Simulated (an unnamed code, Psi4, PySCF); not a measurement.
What PBE and CCSDT(Q) cost for H2O2

H2O2 has 4 atoms, and is taken here as neutral and with spin multiplicity 1. A run at the CCSDT(Q)/cc-pVQZ level (170 basis functions) finished in 59 s in the unnamed code, on one NVIDIA H100 GPU and 5 threads of an AMD EPYC 7R13 (Zen 3). Every run below took under ten minutes.

Neighbour distances: O–O 1.47 Å, O–H 0.98 Å. Single points, computed with the unnamed code.

Method    Basis                    Energy (hartree)  Correlation energy (hartree)  HOMO–LUMO gap (eV)  Wall time  Hardware                                            Notes
BLYP      cc-pVQZ (170 functions)  −151.61006        –                             –                   3.0 s      1 × NVIDIA H100 + 5 threads, AMD EPYC 7R13 (Zen 3)
PBE       cc-pVQZ (170 functions)  −151.47285        –                             4.86                2.7 s      1 × NVIDIA H100 + 5 threads, AMD EPYC 7R13 (Zen 3)
B97M-V    cc-pVQZ (170 functions)  −151.57228        –                             –                   3.7 s      1 × NVIDIA H100 + 5 threads, AMD EPYC 7R13 (Zen 3)
r²SCAN    cc-pVQZ (170 functions)  −151.54815        –                             –                   3.4 s      1 × NVIDIA H100 + 5 threads, AMD EPYC 7R13 (Zen 3)
HF        cc-pVQZ (170 functions)  −150.84531        –                             –                   3.0 s      1 thread, AMD EPYC 7R13 (Zen 3)                     unrestricted
B3LYP     cc-pVQZ (170 functions)  −151.62621        –                             –                   3.8 s      1 × NVIDIA H100 + 5 threads, AMD EPYC 7R13 (Zen 3)
PBE0      cc-pVQZ (170 functions)  −151.46172        –                             8.28                4.3 s      1 × NVIDIA H100 + 5 threads, AMD EPYC 7R13 (Zen 3)
ωB97M-V   cc-pVQZ (170 functions)  −151.57498        –                             12.83               4.6 s      1 × NVIDIA H100 + 5 threads, AMD EPYC 7R13 (Zen 3)
B2PLYP    cc-pVQZ (170 functions)  −151.53709        –                             –                   5.5 s      1 × NVIDIA H100 + 5 threads, AMD EPYC 7R13 (Zen 3)  2 frozen orbitals
RPA@PBE   cc-pVQZ (170 functions)  −151.65349        −0.83145                      –                   4.0 s      1 × NVIDIA H100 + 5 threads, AMD EPYC 7R13 (Zen 3)  2 frozen orbitals
CCSD(T)   cc-pVQZ (170 functions)  −151.40773        −0.56242                      –                   13 s       1 × NVIDIA H100 + 5 threads, AMD EPYC 7R13 (Zen 3)  2 frozen orbitals
BCCD(T)   cc-pVQZ (170 functions)  −151.40776        −0.56245                      –                   4.1 s      1 × NVIDIA H100 + 5 threads, AMD EPYC 7R13 (Zen 3)  2 frozen orbitals
CCSDT(Q)  cc-pVQZ (170 functions)  −151.40909        −0.56378                      –                   59 s       1 × NVIDIA H100 + 5 threads, AMD EPYC 7R13 (Zen 3)  2 frozen orbitals
CCSDTQ    cc-pVDZ (38 functions)   −151.19559        −0.41383                      –                   17 s       1 × NVIDIA H100 + 5 threads, AMD EPYC 7R13 (Zen 3)  2 frozen orbitals
full CI   STO-3G (12 functions)    −148.87018        –                             –                   0.33 s     1 thread, AMD EPYC 7R13 (Zen 3)                     2 frozen orbitals

No ratio to PBE/cc-pVQZ is drawn for the higher levels, because of different hardware or settings or a GPU on a shared host. CCSDT(Q)/cc-pVQZ lies 1.36 millihartree below CCSD(T)/cc-pVQZ. A busy host probably lengthened several of these runs.

Neighbour distances at the start: O–O 1.44 Å, O–H 0.96 Å. Geometry optimisations, computed with the unnamed code. Settings: aug-cc-pV(T+d)Z (138 functions).

Method   Energy (hartree)  Correlation energy (hartree)  Dipole (D)  Wall time  Hardware                    Notes
PBE      −151.46468        –                             1.71        4.0 s      4 threads, Arm Neoverse V2
r²SCAN   −151.54051        –                             1.73        6.9 s      4 threads, Arm Neoverse V2
B3LYP    −151.61795        –                             1.73        51 s       4 threads, Arm Neoverse N1
B2PLYP   −151.52125        –                             –           19 s       4 threads, Arm Neoverse V2  2 frozen orbitals
MP2      −151.34799        −0.50917                      –           10 s       4 threads, Arm Neoverse V2  2 frozen orbitals
CCSD(T)  −151.37430        −0.53598                      –           6.6 min    8 threads, Arm Neoverse V1  2 frozen orbitals

No ratio to PBE is drawn for the higher levels, because of different hardware or settings or possibly different numbers of steps. Some correlated runs don't start from the lowest Hartree–Fock determinant.

Another geometry was used too. Neighbour distances: O–O 1.43 Å, O–H 0.96 Å. Single points, run with Psi4 1.11. Settings: def2-TZVPP (90 functions).

Method      Energy (hartree)  Correlation energy (hartree)  HOMO–LUMO gap (eV)  Dipole (D)  Hardware                         Notes
revPBE      −151.57744        –                             5.53                1.73        1 thread, AMD EPYC 7B13 (Zen 3)  also forces
r²SCAN      −151.54295        –                             6.39                1.78        1 thread, AMD EPYC 7B13 (Zen 3)  also forces
HF          −150.84575        –                             16.72               1.90        1 thread, AMD EPYC 7R43 (Zen 3)
PBE0        −151.45801        –                             8.85                1.80        1 thread, AMD EPYC 7B13 (Zen 3)  also forces
DSD-PBEP86  −151.39744        –                             –                   –           1 thread, AMD EPYC 7R43 (Zen 3)  2 frozen orbitals; density fitting for correlation
MP2         −151.33869        −0.49294                      –                   –           1 thread, AMD EPYC 7R43 (Zen 3)  2 frozen orbitals
MP3         −151.34253        −0.49678                      –                   –           1 thread, AMD EPYC 7R43 (Zen 3)  2 frozen orbitals
CCSD(T)     −151.36478        −0.51903                      –                   –           1 thread, AMD EPYC 7R43 (Zen 3)  2 frozen orbitals

MP2 gives 95 % of the correlation energy of CCSD(T).

Another geometry was used too. Neighbour distances: O–O 1.42 Å, O–H 0.97 Å. Single points, computed with PySCF 2.14.0 (with in-house routines).

Method         Basis                            Energy (hartree)  Correlation energy (hartree)  HOMO–LUMO gap (eV)  Dipole (D)  Hardware                                       Notes
PBE-D3(BJ)     ma-def2-TZVP (82 functions)      −151.46621        –                             5.33                1.72        1 thread, Arm Neoverse V2                      density fitting
r²SCAN-D3(BJ)  ma-def2-TZVP (82 functions)      −151.54111        –                             6.23                1.74        1 thread, Arm Neoverse V2                      density fitting
HF             jun-cc-pV(T+d)Z (106 functions)  −150.84043        –                             15.56               1.76        1 thread, Intel Xeon 6975P-C (Granite Rapids)  density fitting
B3LYP-D3(BJ)   ma-def2-TZVP (82 functions)      −151.62051        –                             7.77                1.76        1 thread, Arm Neoverse V2                      density fitting
MP2            jun-cc-pV(T+d)Z (106 functions)  −151.34052        −0.50005                      –                   –           1 thread, Intel Xeon 6975P-C (Granite Rapids)  2 frozen orbitals
CCSD(T)        jun-cc-pV(T+d)Z (106 functions)  −151.36642        −0.52595                      –                   –           1 thread, Intel Xeon 6975P-C (Granite Rapids)  2 frozen orbitals

No ratio to PBE-D3(BJ)/ma-def2-TZVP is drawn for the higher levels, because of different hardware or settings or a very short run. MP2/jun-cc-pV(T+d)Z gives 95 % of the correlation energy of CCSD(T)/jun-cc-pV(T+d)Z.

The CCSDT(Q)/cc-pVQZ run was launched with:
    dft run in.yaml --threads 5 --pin off --events-out ev --progress --plain --max-ram 130560MiB --backend cuda --devices 0, --max-vram 75GiB

Each time is the wall time of a single run on a shared host, where other jobs can slow it. The times of the unnamed code are those of a development build of December 2026. Unless noted, its times include a search for a lower state from other starts. The results hold for the settings shown, and need not be converged.
